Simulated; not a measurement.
# The cost of calculations on NaTa8O20

The system is a supercell of composition NaTa8O20 with a charge of −1 per cell. A run at the HSE06 level (29 atoms, 1×1×1 shifted k mesh) took 31 s, on 8 threads of an Intel Xeon Platinum 8488C (Sapphire Rapids), building on an earlier run.

Cell: 29 atoms, edges of 12.505, 6.727 and 13.272 Å, angles of 68.6°, 30.1° and 81.3°, 16.82 Å³ per atom. Single points with forces, run with an electronic-structure code. Settings: a 1×1×1 shifted k mesh; no spin polarisation.

| Method | Basis | Gap (eV) | Largest force (eV/Å) | Wall time | Hardware | Notes |
| --- | --- | --- | --- | --- | --- | --- |
| PBEsol | PAW (an earlier set), 550 eV | 0.22 | 0.019 | 5.4 s | 1 × NVIDIA H100 + 2 threads, AMD EPYC 7R13 (Zen 3) |  |
| r²SCAN | PAW (an earlier set), 500 eV | 0.30 | 0.129 | 3.6 s | 1 × NVIDIA H100 + 2 threads, AMD EPYC 7R13 (Zen 3) |  |
| HSE06 | PAW (an earlier set), 420 eV | 0.67 | 0.175 | 31 s | 8 threads, Intel Xeon Platinum 8488C (Sapphire Rapids) | started from an earlier run; also populations and analysis of states |
| HSE06 | PAW (an earlier set), 420 eV | 0.67 | 0.175 | 19 s | 1 × NVIDIA H100 + 2 threads, AMD EPYC 7R13 (Zen 3) | started from an earlier run; also populations and analysis of states |

No ratio to PBEsol is drawn for r²SCAN, HSE06 (CPU) or HSE06 (GPU), since the runs differ in hardware or settings. At one k point in this cell, the results of HSE06 (CPU) and HSE06 (GPU) may be off.

The HSE06 (CPU) run was launched with `dft run input.yaml --threads 8 --pin off --max-ram 19783MiB --backend cpu --events-out ev --progress --plain --runs-dir out`.

Each time is the wall time of a single run on a host shared with other jobs, which makes it rough. Other jobs may have used the GPU too. The times of the program are those of a development build of December 2026. Gaps lie between the cell's highest filled and lowest empty level on the k mesh. The 1×1×1 mesh is coarse, and a denser one would cost more. Results belong to these settings; their convergence is not shown here.
